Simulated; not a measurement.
Cu2I2 at 3 levels of theory: results, times and hardware

Cu2I2 has 4 atoms, and is taken here as neutral and with spin multiplicity 3, which need not be its ground state. A run at the PBE0-D4/def2-TZVP level (190 basis functions) took 42 s, on 4 threads of an Arm Neoverse V2. Every run below took under five minutes.

Neighbour distances: Cu–I 2.54 Å, Cu–Cu 2.37 Å. Single points, computed with an electronic-structure code. Settings: def2-TZVP (190 functions); unrestricted; no search from other starts; core potential. Each run used 4 threads of an Arm Neoverse V2.

Method     Energy (hartree)  Wall time  Notes
PBE-D4     −3876.02380       33 s       started from an earlier run
r²SCAN-D4  −3876.73256       3.0 min    started from an earlier run
PBE0-D4    −3876.05262       42 s

No ratio to PBE-D4 is drawn for r²SCAN-D4 or PBE0-D4, because of different settings or a start from an earlier run.

The PBE0-D4 run was launched with:
    dft run in.yaml --threads 4 --pin off --events-out ev --progress --plain --max-ram 3916MiB

Times are wall-clock times, each measured once on a host shared with other jobs, which makes it rough. The times of the program are those of a development build of December 2026. The results hold for the settings shown, and need not be converged.
